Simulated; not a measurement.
# CH7FSSi at 12 levels of theory: results, times and hardware

CH7FSSi has 11 atoms, and is taken here as neutral and with spin multiplicity 1. A run at the CCSD(T)/def2-TZVPP level (244 basis functions) needed 2.3 min, on 4 threads of an Intel Xeon at 2.5 GHz. Every run below took under five minutes.

Neighbour distances include: Si–S 2.16 Å, Si–C 1.86 Å, S–H 1.34 Å, Si–H 1.48 Å. No bond of normal length joins CH6SSi and HF, which come within 2.20 Å. The geometry need not be a minimum. Single points, computed with an electronic-structure code. Hardware for each run: 4 threads of an Intel Xeon at 2.5 GHz.

| Method | Basis | Energy (hartree) | Correlation energy (hartree) | HOMO–LUMO gap (eV) | Wall time | Notes |
| --- | --- | --- | --- | --- | --- | --- |
| BLYP-D4 | def2-TZVPP (244 functions) | −829.94064 | – | – | 3.7 s |  |
| PBE-D4 | def2-TZVPP (244 functions) | −829.49718 | – | – | 3.6 s |  |
| B97M-V | def2-TZVPP (244 functions) | −829.76005 | – | – | 11 s |  |
| r²SCAN-D4 | def2-TZVPP (244 functions) | −829.85177 | – | – | 6.0 s |  |
| HF | STO-3G (35 functions) | −818.28422 | – | – | 0.35 s |  |
| B3LYP-D4 | def2-TZVPP (244 functions) | −830.03363 | – | – | 4.7 s |  |
| PBE0-D4 | def2-TZVPP (244 functions) | −829.56995 | – | 8.08 | 4.9 s |  |
| ωB97M-V | def2-TZVPP (244 functions) | −829.86497 | – | – | 12 s |  |
| PBE-QIDH | def2-TZVPP (244 functions) | −829.37950 | – | – | 9.1 s | 12 frozen orbitals |
| MP2 | def2-QZVPP (464 functions) | −828.82588 | −0.82658 | – | 43 s | 12 frozen orbitals |
| RPA@PBE | def2-TZVPP (244 functions) | −829.20646 | −1.28415 | – | 8.0 s | 12 frozen orbitals |
| CCSD(T) | def2-TZVPP (244 functions) | −828.81542 | −0.84311 | – | 2.3 min | 12 frozen orbitals |

At the same numerical settings on the same kind of machine, PBE-QIDH/def2-TZVPP took about 2.5 times as long as PBE-D4/def2-TZVPP, RPA@PBE/def2-TZVPP about 2.2 times and CCSD(T)/def2-TZVPP about 39 times. No ratio to PBE-D4/def2-TZVPP is drawn for MP2/def2-QZVPP, since the runs differ in settings.

The CCSD(T)/def2-TZVPP run was launched with `dft run in.yaml --threads 4 --pin off --events-out ev --progress --plain --max-ram 9574MiB`.

Times are wall-clock times, each measured once on a host shared with other jobs, which makes it rough. The program was a development build of December 2026, and later builds may differ in speed. Unless noted, its times include a search for a lower state from other starts. The results hold for the settings shown, and need not be converged.
